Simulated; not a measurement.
# How long does CCSD(T) take for Sn4F2?

Sn4F2 has 6 atoms, and is taken here as neutral and with spin multiplicity 1. A run at the CCSD(T)/def2-SVP level (132 basis functions) took 50 s, on 4 threads of an Arm Neoverse V2, building on an earlier run. Every run below took under a minute.

Neighbour distances: Sn–Sn 2.82 to 3.20 Å, Sn–F 1.97 Å. Single points, computed with an electronic-structure code. Settings: no search from other starts; core potential; started from an earlier run. Each run used 4 threads of an Arm Neoverse V2.

| Method | Basis | Energy (hartree) | Correlation energy (hartree) | HOMO–LUMO gap (eV) | Dipole (D) | Wall time | Notes |
| --- | --- | --- | --- | --- | --- | --- | --- |
| LDA | def2-TZVP (262 functions) | −1054.59211 | – | 1.37 | – | 2.3 s |  |
| PBE-D4 | def2-TZVP (262 functions) | −1056.99358 | – | 1.41 | 0.02 | 4.6 s | also forces |
| r²SCAN-D4 | def2-TZVP (262 functions) | −1057.40136 | – | 1.60 | – | 8.0 s |  |
| HF | def2-TZVP (262 functions) | −1052.48401 | – | 6.44 | – | 6.0 s |  |
| PBE0-D4 | def2-TZVP (262 functions) | −1056.99492 | – | 2.63 | – | 10 s |  |
| r²SCANh-D4 | def2-TZVP (262 functions) | −1057.33772 | – | 2.05 | – | 12 s |  |
| MP2 | def2-TZVP (262 functions) | −1054.26977 | −1.78575 | – | – | 11 s | 18 frozen orbitals |
| CCSD(T) | def2-SVP (132 functions) | −1053.03350 | −0.83868 | – | – | 50 s | 18 frozen orbitals |

No ratio to PBE-D4/def2-TZVP is drawn for the higher levels, since the runs differ in settings.

The CCSD(T)/def2-SVP run was launched with `dft run in.yaml --threads 4 --pin off --events-out ev --progress --plain --max-ram 4787MiB`.

Each time is the wall time of a single run on a shared host, where other jobs can slow it. The program was a development build of December 2026, and later builds may differ in speed. Results belong to these settings; their convergence is not shown here.
